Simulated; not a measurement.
Mg32Se31: results and run times by method

The system is a supercell of composition Mg32Se31 with a charge of +1 per cell. A run at the HSE06 level (63 atoms, 1×1×1 shifted k mesh) needed 85 s, on one NVIDIA GB300 GPU and 8 threads of an Arm Neoverse V2. Every run below took under five minutes.

Cell: 63 atoms, edges of 10.899 Å, angles of 90°, 20.55 Å³ per atom. Single point with forces, populations and analysis of states, run with an electronic-structure code. Settings: plane waves to 420 eV with PAW; a 1×1×1 shifted k mesh; spin-polarised; symmetry off. HSE06 took 85 s on one NVIDIA GB300 GPU and 8 threads of an Arm Neoverse V2. Result: largest force 0.024 eV/Å.

At one k point in this cell, the results of HSE06 may be off.

Another structure of this composition, at the start: 63 atoms, edges of 11.874 Å, angles of 90°, 26.57 Å³ per atom. Relaxation of the atoms, run with an electronic-structure code. Further output: populations. Settings: plane waves to 420 eV with PAW; a 1×1×1 shifted k mesh; spin-polarised; symmetry off. PBEsol took 9.6 s on one NVIDIA GB300 GPU and 8 threads of an Arm Neoverse V2. Result: gap 0.88 eV, net moment 1.00 μB.

The HSE06 run was launched with:
    dft run in.yaml --threads 8 --pin off --max-ram 118750MiB --runs-dir r --events-out ev --progress --plain --backend cuda --devices 0,

Times are wall-clock times, each measured once on a shared host, where other jobs can slow it. Other jobs may have used the GPU too. The program was a development build of December 2026, and later builds may differ in speed. With spin, its times can include a search for a lower state. Gaps lie between the cell's highest filled and lowest empty level on the k mesh. Results belong to these settings; their convergence is not shown here.
